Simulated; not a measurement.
# Timings for C2H4B: PBE, CCSD(T) and more

C2H4B has 7 atoms, and is taken here with a charge of −1 and with spin multiplicity 1. A run at the CCSD(T)/def2-TZVPPD level (179 basis functions) needed 30 s, on 2 threads of an Arm Neoverse V1.

Neighbour distances: B–C 1.43 Å, C–H 1.09 Å. Single points, computed with an electronic-structure code. Settings: def2-TZVPPD (179 functions). Each run used 2 threads of an Arm Neoverse V1.

| Method | Energy (hartree) | Correlation energy (hartree) | HOMO–LUMO gap (eV) | Wall time | Notes |
| --- | --- | --- | --- | --- | --- |
| PBE-D4 | −103.32353 | – | – | 1.9 s |  |
| r²SCAN-D4 | −103.40372 | – | – | 3.4 s |  |
| B3LYP-D4 | −103.49440 | – | – | 2.7 s |  |
| PBE0-D4 | −103.33675 | – | 4.11 | 2.8 s |  |
| ωB97M-V | −103.41588 | – | – | 7.0 s |  |
| CCSD(T) | −103.22361 | −0.49944 | – | 30 s | 3 frozen orbitals |

With matching settings and hardware, r²SCAN-D4 took about 1.7 times as long as PBE-D4, ωB97M-V about 3.6 times and CCSD(T) about 15 times.

The CCSD(T) run was launched with `dft run in.yaml --threads 2 --pin off --events-out ev --progress --plain --max-ram 4352MiB`.

Each time is the wall time of a single run on a shared host, where other jobs can slow it. The program was a development build of December 2026, and later builds may differ in speed. Unless noted, its times include a search for a lower state from other starts. The results hold for the settings shown, and need not be converged.
